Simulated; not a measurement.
# C2H6NaO2: results and run times by method

C2H6NaO2 has 11 atoms, and is taken here with a charge of +1 and with spin multiplicity 1. A run at the r²SCAN-D4/def2-SVP level (101 basis functions) finished in 1.6 s, on 2 threads of an Arm Neoverse V2. Every run below took under ten seconds.

Neighbour distances include: Na–O 2.08 to 2.11 Å, Na–C 2.55 Å, C–O 1.39 to 1.43 Å, O–H 0.97 Å. Single points, run with an electronic-structure code. Hardware for each run: 2 threads of an Arm Neoverse V2.

| Method | Basis | Energy (hartree) | Wall time | Notes |
| --- | --- | --- | --- | --- |
| r²SCAN-D4 | def2-SVP (101 functions) | −391.99531 | 1.6 s | no search from other starts |
| HF | STO-3G (35 functions) | −385.83889 | 0.12 s |  |

No ratio is drawn from the two times, since the runs differ in settings.

The r²SCAN-D4/def2-SVP run was launched with `dft run input.yaml --threads 2 --pin off --max-ram 4350MiB --events-out events.jsonl --progress --plain --runs-dir runs`.

Each time is the wall time of a single run on a host shared with other jobs, which makes it rough. The program was a development build of December 2026, and later builds may differ in speed. Unless noted, its times include a search for a lower state from other starts. Results belong to these settings; their convergence is not shown here.
